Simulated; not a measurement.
# The cost of calculations on PH2O

PH2O has 4 atoms, and is taken here as neutral and with spin multiplicity 4, which need not be its ground state. A run at the CCSDT(Q)/cc-pVDZ level (42 basis functions) took 59 s, on 1 thread of an Intel Xeon at 2.5 GHz. Every run below took under a minute.

Neighbour distances: P–O 1.49 Å, P–H 1.40 Å. Single points, computed with an electronic-structure code. Settings: cc-pVDZ (42 functions). Hardware for each run: 1 thread of an Intel Xeon at 2.5 GHz.

| Method | Energy (hartree) | Correlation energy (hartree) | Wall time | Notes |
| --- | --- | --- | --- | --- |
| PBE | −417.25876 | – | 3.3 s | unrestricted |
| B97M-V | −417.38621 | – | 7.0 s | unrestricted |
| r²SCAN | −417.43949 | – | 3.7 s | unrestricted |
| HF | −416.52278 | – | 7.6 s | unrestricted |
| B3LYP | −417.51441 | – | 2.9 s | unrestricted |
| PBE0 | −417.28686 | – | 3.4 s | unrestricted |
| ωB97M-V | −417.43448 | – | 10 s | unrestricted |
| B2PLYP | −417.29016 | – | 4.4 s | 6 frozen orbitals; unrestricted |
| RPA@PBE | −416.94887 | −0.47293 | 7.0 s | 6 frozen orbitals; unrestricted |
| CCSD(T) | −416.81087 | −0.28810 | 10 s | 6 frozen orbitals; unrestricted |
| CCSDT | −416.81238 | −0.30044 | 40 s | 6 frozen orbitals; restricted open-shell |
| CCSDT(Q) | −416.81307 | −0.29029 | 59 s | 6 frozen orbitals; unrestricted |

No ratio to PBE is drawn for the higher levels, because of different settings or searches for a lower state. CCSDT(Q) lies 2.20 millihartree below CCSD(T). A busy host probably lengthened the run of HF.

The CCSDT(Q) run was launched with `dft run in.yaml --threads 1 --pin off --events-out ev --progress --plain --max-ram 2393MiB`.

Times are wall-clock times, each measured once on a shared host, where other jobs can slow it. The program was a development build of December 2026, and later builds may differ in speed. Unless noted, its times include a search for a lower state from other starts. Results belong to these settings; their convergence is not shown here.
